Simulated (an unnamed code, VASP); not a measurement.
# Gd at 2 levels of theory: results, times and hardware

The system is a periodic cell of composition Gd. A run at the r²SCAN level (2 atoms, 3×5×2 shifted k mesh) needed 25 min in VASP, with 1 MPI rank on an Intel Xeon 6975P-C (Granite Rapids).

Cell: 2 atoms, edges of 7.608, 3.868 and 11.557 Å, angles of 90°, 170.06 Å³ per atom. Single point with forces, stress, populations and fields on a grid, computed with VASP 6.6.1. Settings: plane waves to 520 eV with PAW (Gd); a 3×5×2 shifted k mesh; spin-polarised. r²SCAN took 25 min with 1 MPI rank on an Intel Xeon 6975P-C (Granite Rapids). Result: no gap.

The time of r²SCAN includes a first step with PBE, which took 3.9 min.

Starting cell: 2 atoms, edges of 5.551, 5.551 and 11.825 Å, angles of 90°, 90° and 91°, 182.15 Å³ per atom. Relaxation of the atoms, computed with the unnamed code. Further output: DOS, Bader charges, populations and fields on a grid. Settings: plane waves to 420 eV with PAW; a 4×4×2 k mesh; spin-polarised; symmetry off; started from an earlier run; PBE+U (U = 3.89 eV on Gd). Result: no gap, net moment 17.13 μB.

Each step of the r²SCAN run was launched with `mpirun -np 1 vasp_std > vasp.out`.

Times are wall-clock times, each measured once on a shared host, where other jobs can slow it. The unnamed code was a development build of December 2026. Results belong to these settings; their convergence is not shown here.
